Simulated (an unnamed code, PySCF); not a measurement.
# C5H7FSi: results and run times by method

C5H7FSi (SMILES FC1=CCC([SiH3])=C1) has 14 atoms, and is taken here as neutral and with spin multiplicity 1. A run at the CCSD(T)/def2-SVP level (137 basis functions) finished in 80 s in the unnamed code, on 2 threads of an AMD EPYC (Zen 3).

Neighbour distances include: Si–C 1.87 Å, C–F 1.33 Å, C–C 1.35 to 1.52 Å, Si–H 1.49 Å. Single points, computed with the unnamed code. Each run used 2 threads of an AMD EPYC (Zen 3).

| Method | Basis | Energy (hartree) | Correlation energy (hartree) | Wall time | Notes |
| --- | --- | --- | --- | --- | --- |
| MP2 | def2-TZVPP (326 functions) | −583.03325 | −1.16600 | 37 s | 11 frozen orbitals |
| CCSD(T) | def2-SVP (137 functions) | −582.46050 | −1.03222 | 80 s | 11 frozen orbitals |

No ratio is drawn from the two times, since the runs differ in settings.

Another geometry was used too. Neighbour distances include: Si–C 1.86 Å, C–F 1.32 Å, C–C 1.35 to 1.51 Å, Si–H 1.49 to 1.50 Å. NMR calculation, run with PySCF 2.14.0 (with in-house routines). Settings: pcSseg-1 (161 functions); density fitting; continuum solvent, dimethylsulfoxide; PBE0. Result: mean C shielding 57.9 ppm, mean H shielding 26.48 ppm, HOMO–LUMO gap 5.59 eV.

Another geometry was used too. Neighbour distances include: Si–C 1.87 Å, C–F 1.34 Å, C–C 1.34 to 1.50 Å, Si–H 1.46 to 1.47 Å. Single point, run with the unnamed code. Settings: def2-SVP (137 functions); no search from other starts. r²SCAN-D4 took 7.2 s on 2 threads of an AMD EPYC (Zen 3). Result: energy −583.53794 hartree, HOMO–LUMO gap 3.94 eV.

The CCSD(T)/def2-SVP run was launched with `dft run input.yaml --threads 2 --pin off --max-ram 5220MiB --events-out events.jsonl --progress --plain --runs-dir runs`.

Each time is the wall time of a single run on a host shared with other jobs, which makes it rough. The unnamed code was a development build of December 2026, and later builds may differ in speed. Unless noted, its times include a search for a lower state from other starts. The results hold for the settings shown, and need not be converged.
